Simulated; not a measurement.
# The cost of calculations on LuTe2

The system is a crystal of composition LuTe2. A run at the r²SCAN level (3 atoms, 8×8×8 k mesh) took 7.3 s, on 2 threads of an Intel Xeon Platinum 8488C (Sapphire Rapids). Every run below took under ten seconds.

Cell: 3 atoms, space group Fm-3m, edges of 5.170 Å, angles of 60°, 32.58 Å³ per atom. Single points with forces, stress and populations, computed with an electronic-structure code. Settings: an 8×8×8 k mesh; no spin polarisation. Each run used 2 threads of an Intel Xeon Platinum 8488C (Sapphire Rapids).

| Method | Basis | Gap (eV) | Pressure (GPa) | Wall time | Notes |
| --- | --- | --- | --- | --- | --- |
| LDA | PAW, 420 eV | none | −4.0 | 2.7 s |  |
| PBEsol | PAW, 420 eV | none | −2.5 | 3.2 s |  |
| r²SCAN | PAW, 500 eV | none | −0.5 | 7.3 s | also fields on a grid |

No ratio to LDA is drawn for r²SCAN, since the runs differ in settings.

The r²SCAN run was launched with `dft run input.yaml --threads 2 --pin off --max-ram 2662MiB --backend cpu --events-out ev --progress --plain --runs-dir out`.

Each time is the wall time of a single run on a shared host, where other jobs can slow it. The times of the program are those of a development build of December 2026. Results belong to these settings; their convergence is not shown here.
